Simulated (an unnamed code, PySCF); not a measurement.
# C2H7FZn: results and run times by method

C2H7FZn has 11 atoms, and is taken here as neutral and with spin multiplicity 1. A run at the CCSD(T)/def2-TZVPP level (255 basis functions) took 1.8 min in the unnamed code, on 8 threads of an Arm Neoverse V2.

Neighbour distances: Zn–C 1.94 to 1.96 Å, F–H 0.93 Å, C–H 1.09 to 1.10 Å. No bond of normal length joins C2H6Zn and HF, which come within 2.04 Å. The geometry need not be a minimum. Single points, run with the unnamed code. Each run used 8 threads of an Arm Neoverse V2.

| Method | Basis | Energy (hartree) | Correlation energy (hartree) | HOMO–LUMO gap (eV) | Wall time | Notes |
| --- | --- | --- | --- | --- | --- | --- |
| LDA | def2-TZVPP (255 functions) | −1955.42379 | – | – | 0.80 s |  |
| PBE-D4 | def2-TZVPP (255 functions) | −1959.26150 | – | – | 1.2 s |  |
| B97M-V | def2-TZVPP (255 functions) | −1959.34296 | – | – | 5.5 s |  |
| r²SCAN-D4 | def2-TZVPP (255 functions) | −1959.63071 | – | – | 2.5 s |  |
| HF | STO-3G (40 functions) | −1934.05201 | – | – | 0.40 s |  |
| B3LYP-D4 | def2-TZVPP (255 functions) | −1959.80829 | – | – | 1.7 s |  |
| PBE0-D4 | def2-TZVPP (255 functions) | −1959.29387 | – | 7.49 | 1.8 s |  |
| ωB97M-V | def2-TZVPP (255 functions) | −1959.55452 | – | – | 4.8 s |  |
| B2PLYP | def2-TZVPP (255 functions) | −1959.32325 | – | – | 3.1 s | 12 frozen orbitals |
| MP2 | def2-QZVPP (481 functions) | −1958.40374 | −1.24681 | – | 12 s | 12 frozen orbitals |
| RPA@PBE | def2-TZVPP (255 functions) | −1958.73475 | −1.69423 | – | 3.3 s | 12 frozen orbitals |
| CCSD(T) | def2-TZVPP (255 functions) | −1958.28762 | −1.18049 | – | 1.8 min | 12 frozen orbitals |

At the same numerical settings on the same kind of machine, B2PLYP/def2-TZVPP took about 2.6 times as long as PBE-D4/def2-TZVPP, RPA@PBE/def2-TZVPP about 2.7 times and CCSD(T)/def2-TZVPP about 88 times. No ratio to PBE-D4/def2-TZVPP is drawn for MP2/def2-QZVPP, since the runs differ in settings.

Another geometry was used too. Neighbour distances: Zn–C 1.94 to 1.96 Å, F–H 0.93 Å, C–H 1.09 to 1.10 Å. No bond of normal length joins C2H6Zn and HF, which come within 2.03 Å. Single points, run with PySCF 2.14.0. Settings: density fitting. Each one ran with 2 threads of an Intel Xeon Platinum 8259CL (Cascade Lake).

| Method | Basis | Energy (hartree) | Correlation energy (hartree) | HOMO–LUMO gap (eV) | Dipole (D) | Notes |
| --- | --- | --- | --- | --- | --- | --- |
| PBE-D4 | def2-TZVPP (255 functions) | −1959.26166 | – | 5.62 | 1.93 |  |
| r²SCAN-D4 | def2-TZVPP (255 functions) | −1959.63082 | – | 6.17 | 1.96 |  |
| PBE0-D4 | def2-TZVPP (255 functions) | −1959.29397 | – | 7.49 | 2.00 |  |
| PBE-QIDH | def2-TZVPP (255 functions) | −1959.14066 | – | – | – | 8 frozen orbitals |
| MP2 | def2-TZVPP (255 functions) | −1958.59967 | −1.49264 | – | – | 8 frozen orbitals |
| CCSD(T) | def2-SVP (108 functions) | −1957.56388 | −0.91885 | – | – | 8 frozen orbitals |

The CCSD(T)/def2-TZVPP run was launched with `dft run in.yaml --threads 8 --pin off --events-out ev --progress --plain --max-ram 19148MiB`.

Each time is the wall time of a single run on a host shared with other jobs, which makes it rough. The unnamed code was a development build of December 2026, and later builds may differ in speed. Unless noted, its times include a search for a lower state from other starts. The results hold for the settings shown, and need not be converged.
